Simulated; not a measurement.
# How long does B3LYP take for SiF6?

SiF6 has 7 atoms, and is taken here with a charge of −2 and with spin multiplicity 1. A geometry optimisation at the B3LYP/def2-TZVPD level (283 basis functions) took 32 s, on 4 threads of an Arm Neoverse V1.

Neighbour distances at the start: Si–F 1.72 Å. Geometry optimisations, run with an electronic-structure code.

| Method | Basis | Energy (hartree) | Wall time | Hardware |
| --- | --- | --- | --- | --- |
| PBE | def2-TZVP (223 functions) | −888.42903 | 6.7 s | 4 threads, Intel Xeon Platinum 8488C (Sapphire Rapids) |
| HF | def2-TZVP (223 functions) | −886.12131 | 26 s | 4 threads, Arm Neoverse N1 |
| B3LYP | def2-TZVPD (283 functions) | −889.18971 | 32 s | 4 threads, Arm Neoverse V1 |
| PBE0 | def2-TZVPD (283 functions) | −888.47051 | 31 s | 4 threads, Arm Neoverse V1 |

No ratio to PBE/def2-TZVP is drawn for B3LYP/def2-TZVPD or PBE0/def2-TZVPD, since the runs differ in hardware and settings.

The B3LYP/def2-TZVPD run was launched with `dft run input.yaml --threads 4 --pin off --max-ram 8192MiB --backend cpu --events-out ev --progress --plain --runs-dir out`.

Each time is the wall time of a single run on a host shared with other jobs, which makes it rough. The program was a development build of December 2026, and later builds may differ in speed. Unless noted, its times include a search for a lower state from other starts. The results hold for the settings shown, and need not be converged.
